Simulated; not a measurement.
# Timings for Mg3Au: PBE and r²SCAN

The system is a periodic cell of composition Mg3Au. A relaxation of cell and atoms at the r²SCAN level (24 atoms, 5×5×4 k mesh) finished in 2.9 min, on 6 threads of an Intel Xeon Platinum 8375C (Ice Lake).

Starting cell: 24 atoms, space group P-3c1, edges of 8.040, 8.040 and 8.460 Å, angles of 90°, 90° and 120°, 19.73 Å³ per atom. Relaxations of cell and atoms, run with an electronic-structure code. Settings: no spin polarisation.

| Method | Basis | k mesh | Relaxed volume (Å³/atom) | Gap (eV) | Wall time | Hardware |
| --- | --- | --- | --- | --- | --- | --- |
| PBE | PAW, 420 eV | 3×3×2 | 20.47 | none | 35 s | 4 threads, Intel Xeon Platinum 8259CL (Cascade Lake) |
| r²SCAN | PAW (an earlier set), 500 eV | 5×5×4 | 19.93 | none | 2.9 min | 6 threads, Intel Xeon Platinum 8375C (Ice Lake) |

No cost ratio is given, since the runs differ in hardware and settings.

The r²SCAN run was launched with `dft run input.yaml --threads 6 --pin off --max-ram 14336MiB --backend cpu --events-out ev --progress --plain --runs-dir out`.

Each time is the wall time of a single run on a host shared with other jobs, which makes it rough. The program was a development build of December 2026, and later builds may differ in speed. The results hold for the settings shown, and need not be converged.
